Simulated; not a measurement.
What HF and r²SCAN cost for C5H8ClFO

C5H8ClFO (SMILES CC=C(Cl)COCF) has 16 atoms, and is taken here as neutral and with spin multiplicity 1. A run at the r²SCAN-D4/def2-SVP level (156 basis functions) took 2.3 s, on 4 threads of an Arm Neoverse V1. Every run below took under ten seconds.

Neighbour distances include: C–Cl 1.74 Å, C–F 1.38 Å, C–O 1.37 to 1.43 Å, C–C 1.33 to 1.51 Å. Single points, computed with an electronic-structure code. Each run used 4 threads of an Arm Neoverse V1.

Method     Basis                     Energy (hartree)  Wall time  Notes
r²SCAN-D4  def2-SVP (156 functions)  −829.92933        2.3 s      no search from other starts
HF         STO-3G (52 functions)     −818.10697        0.22 s

No cost ratio is given, since the runs differ in settings.

The r²SCAN-D4/def2-SVP run was launched with:
    dft run input.yaml --threads 4 --pin off --max-ram 7830MiB --events-out events.jsonl --progress --plain --runs-dir runs

Times are wall-clock times, each measured once on a shared host, where other jobs can slow it. The program was a development build of December 2026, and later builds may differ in speed. Unless noted, its times include a search for a lower state from other starts. Results belong to these settings; their convergence is not shown here.
